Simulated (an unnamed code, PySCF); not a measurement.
# C4H10Ge: results and run times by method

C4H10Ge (SMILES C=C[CH2][GeH2][CH3]) has 15 atoms, and is taken here as neutral and with spin multiplicity 1. A run at the CCSD(T)/def2-SVP level (138 basis functions) needed 23 s in the unnamed code, on 4 threads of an Arm Neoverse V1.

Neighbour distances: Ge–C 1.95 to 1.98 Å, C–C 1.34 to 1.49 Å, Ge–H 1.54 Å, C–H 1.09 to 1.10 Å. Single points, computed with the unnamed code. Hardware for each run: 4 threads of an Arm Neoverse V1.

| Method | Basis | Energy (hartree) | Correlation energy (hartree) | Wall time | Notes |
| --- | --- | --- | --- | --- | --- |
| MP2 | def2-TZVPP (312 functions) | −2233.64726 | −0.94850 | 7.5 s | 13 frozen orbitals |
| CCSD(T) | def2-SVP (138 functions) | −2233.14350 | −0.88132 | 23 s | 13 frozen orbitals |

No ratio is drawn from the two times, since the runs differ in settings.

Another geometry was used too. Neighbour distances: Ge–C 1.97 to 1.99 Å, C–C 1.32 to 1.49 Å, Ge–H 1.51 Å, C–H 1.08 to 1.09 Å. TDDFT calculation with polarisability and fields on a grid, computed with PySCF 2.14.0 (with in-house routines). Settings: def2-SVPD (198 functions); density fitting; PBE0 (6 singlets and 2 triplets). Result: lowest singlet excitation 6.52 eV, HOMO–LUMO gap 7.17 eV.

Neighbour distances: Ge–C 1.97 to 1.99 Å, C–C 1.32 to 1.49 Å, Ge–H 1.51 Å, C–H 1.08 to 1.09 Å. Single point, run with the unnamed code. Settings: def2-SVP (138 functions); no search from other starts. r²SCAN-D4 took 2.0 s on 4 threads of an Arm Neoverse V1. Result: energy −2234.93715 hartree.

The CCSD(T)/def2-SVP run was launched with `dft run input.yaml --threads 4 --pin off --max-ram 7830MiB --events-out events.jsonl --progress --plain --runs-dir runs`.

Each time is the wall time of a single run on a host shared with other jobs, which makes it rough. The unnamed code was a development build of December 2026, and later builds may differ in speed. Unless noted, its times include a search for a lower state from other starts. The results hold for the settings shown, and need not be converged.
